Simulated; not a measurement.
# C4H4BClS: results and run times by method

C4H4BClS (SMILES SC1=C(Cl)C=CB1) has 11 atoms, and is taken here as neutral and with spin multiplicity 1. A run at the r²SCAN-D4/def2-SVP level (126 basis functions) finished in 2.1 s, on 2 threads of an Intel Xeon Platinum 8488C (Sapphire Rapids). Every run below took under ten seconds.

Neighbour distances include: C–Cl 1.71 Å, C–S 1.75 Å, C–C 1.34 to 1.48 Å, B–C 1.56 to 1.57 Å. Single points, computed with an electronic-structure code. Each run used 2 threads of an Intel Xeon Platinum 8488C (Sapphire Rapids).
- r²SCAN-D4 (def2-SVP, 126 functions; no search from other starts): 2.1 s; energy −1037.45084 hartree, HOMO–LUMO gap 1.20 eV
- HF (STO-3G, 47 functions): 0.32 s; energy −1024.00536 hartree

No ratio is drawn from the two times, since the runs differ in settings.

The r²SCAN-D4/def2-SVP run was launched with `dft run input.yaml --threads 2 --pin off --max-ram 5220MiB --events-out events.jsonl --progress --plain --runs-dir runs`.

Each time is the wall time of a single run on a shared host, where other jobs can slow it. The times of the program are those of a development build of December 2026. Unless noted, its times include a search for a lower state from other starts. The results hold for the settings shown, and need not be converged.
